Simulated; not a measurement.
# The cost of calculations on C3H6F2GeO

C3H6F2GeO (SMILES F[CH]1CO[CH2][GeH]1[F]) has 13 atoms, and is taken here as neutral and with spin multiplicity 1. A run at the CCSD(T)/def2-SVP level (146 basis functions) finished in 24 s, on 4 threads of an Intel Xeon Platinum 8488C (Sapphire Rapids).

Neighbour distances include: Ge–F 1.76 Å, Ge–C 1.98 to 1.99 Å, C–F 1.39 Å, C–O 1.42 Å. Single points, computed with an electronic-structure code. Hardware for each run: 4 threads of an Intel Xeon Platinum 8488C (Sapphire Rapids).

| Method | Basis | Energy (hartree) | Correlation energy (hartree) | Wall time | Notes |
| --- | --- | --- | --- | --- | --- |
| MP2 | def2-TZVPP (318 functions) | −2467.85362 | −1.48529 | 6.3 s | 15 frozen orbitals |
| CCSD(T) | def2-SVP (146 functions) | −2466.88278 | −1.25617 | 24 s | 15 frozen orbitals |

No cost ratio is given, since the runs differ in settings.

Another geometry was used too. Neighbour distances include: Ge–F 1.76 Å, Ge–C 2.02 Å, C–F 1.38 Å, C–O 1.41 Å. Single point, run with an electronic-structure code. Settings: def2-SVP (146 functions); no search from other starts. r²SCAN-D4 took 1.2 s on 4 threads of an Intel Xeon Platinum 8488C (Sapphire Rapids). Result: energy −2469.08234 hartree.

The CCSD(T)/def2-SVP run was launched with `dft run input.yaml --threads 4 --pin off --max-ram 7830MiB --events-out events.jsonl --progress --plain --runs-dir runs`.

Times are wall-clock times, each measured once on a host shared with other jobs, which makes it rough. The times of the program are those of a development build of December 2026. Unless noted, its times include a search for a lower state from other starts. The results hold for the settings shown, and need not be converged.
